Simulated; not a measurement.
# What r²SCAN and CCSD(T) cost for MoH2O3F2

MoH2O3F2 has 8 atoms, and is taken here as neutral and with spin multiplicity 1. A run at the CCSD(T)/def2-SVP level (111 basis functions) took 18 s, on 2 threads of an Intel Xeon 6975P-C (Granite Rapids). Every run below took under a minute.

Neighbour distances include: Mo–F 1.83 to 1.89 Å, Mo–O 1.84 to 1.89 Å, O–O 1.39 Å, Mo–H 1.65 Å. Single points, computed with an electronic-structure code. Settings: core potential. Hardware for each run: 2 threads of an Intel Xeon 6975P-C (Granite Rapids).
- MP2 (def2-TZVPP, 239 functions; 5 frozen orbitals): 4.8 s; energy −494.11992 hartree, correlation energy −1.83819 hartree
- CCSD(T) (def2-SVP, 111 functions; 5 frozen orbitals): 18 s; energy −493.10503 hartree, correlation energy −1.41211 hartree

No ratio is drawn from the two times, since the runs differ in settings.

Another geometry was used too. Neighbour distances include: Mo–F 1.78 Å, Mo–O 1.74 to 1.83 Å, O–O 1.35 Å, Mo–H 1.59 Å. Single point, computed with an electronic-structure code. Settings: def2-SVP (111 functions); no search from other starts; core potential. r²SCAN-D4 took 1.3 s on 2 threads of an Intel Xeon 6975P-C (Granite Rapids). Result: energy −494.29177 hartree, HOMO–LUMO gap 2.65 eV.

The CCSD(T)/def2-SVP run was launched with `dft run input.yaml --threads 2 --pin off --max-ram 5220MiB --events-out events.jsonl --progress --plain --runs-dir runs`.

Each time is the wall time of a single run on a shared host, where other jobs can slow it. The program was a development build of December 2026, and later builds may differ in speed. Unless noted, its times include a search for a lower state from other starts. Results belong to these settings; their convergence is not shown here.
